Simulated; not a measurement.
# SiPN: results and run times by method

SiPN has 3 atoms, and is taken here with a charge of +1 and with spin multiplicity 2. A run at the CCSD(T)/def2-QZVPP level (197 basis functions) needed 5.1 min, on 4 threads of an Arm Neoverse V2. Every run below took under ten minutes.

Neighbour distances: Si–P 2.06 Å, Si–N 1.61 Å. Single points, run with an electronic-structure code. Settings: unrestricted.

| Method | Basis | Energy (hartree) | Correlation energy (hartree) | Wall time | Hardware | Notes |
| --- | --- | --- | --- | --- | --- | --- |
| PBE | cc-pVDZ (50 functions) | −684.73744 | – | 8.5 s | 1 thread, Arm Neoverse V2 |  |
| B97M-V | cc-pVDZ (50 functions) | −684.92869 | – | 29 s | 1 thread, Arm Neoverse V2 |  |
| r²SCAN | cc-pVDZ (50 functions) | −685.01339 | – | 19 s | 1 thread, Arm Neoverse V2 |  |
| HF | cc-pVDZ (50 functions) | −683.68602 | – | 4.2 s | 1 thread, Arm Neoverse V2 |  |
| B3LYP | cc-pVDZ (50 functions) | −685.12686 | – | 7.5 s | 1 thread, Arm Neoverse V2 |  |
| PBE0 | cc-pVDZ (50 functions) | −684.77626 | – | 8.5 s | 1 thread, Arm Neoverse V2 |  |
| ωB97M-V | cc-pVDZ (50 functions) | −685.03821 | – | 31 s | 1 thread, Arm Neoverse V2 |  |
| B2PLYP | cc-pVDZ (50 functions) | −684.78619 | – | 15 s | 1 thread, Arm Neoverse V2 | 11 frozen orbitals |
| RPA@PBE | cc-pVDZ (50 functions) | −684.15681 | −0.55351 | 12 s | 1 thread, Arm Neoverse V2 | 11 frozen orbitals |
| CCSD(T) | def2-TZVPP (115 functions) | −684.11601 | −0.40560 | 30 s | 1 × NVIDIA H100 + 2 threads, AMD EPYC 7R13 (Zen 3) | 11 frozen orbitals |
| CCSD(T) | def2-QZVPP (197 functions) | −684.15951 | −0.42884 | 5.1 min | 4 threads, Arm Neoverse V2 | 11 frozen orbitals |

No ratio to PBE/cc-pVDZ is drawn for the higher levels, because of different hardware or settings or searches for a lower state. Some correlated runs don't start from the lowest Hartree–Fock determinant. ⟨S²⟩ of the unrestricted determinant reaches 2.09, against 0.75 for a pure spin state. The T1 diagnostic reaches 0.070, so coupled cluster is less dependable here than usual. A busy host probably lengthened the run of CCSD(T)/def2-TZVPP.

The CCSD(T)/def2-QZVPP run was launched with `dft run in.yaml --threads 4 --pin off --events-out ev --progress --plain --max-ram 9574MiB`.

Each time is the wall time of a single run on a host shared with other jobs, which makes it rough. Other jobs may have used the GPU too. The program was a development build of December 2026, and later builds may differ in speed. Unless noted, its times include a search for a lower state from other starts. Results belong to these settings; their convergence is not shown here.
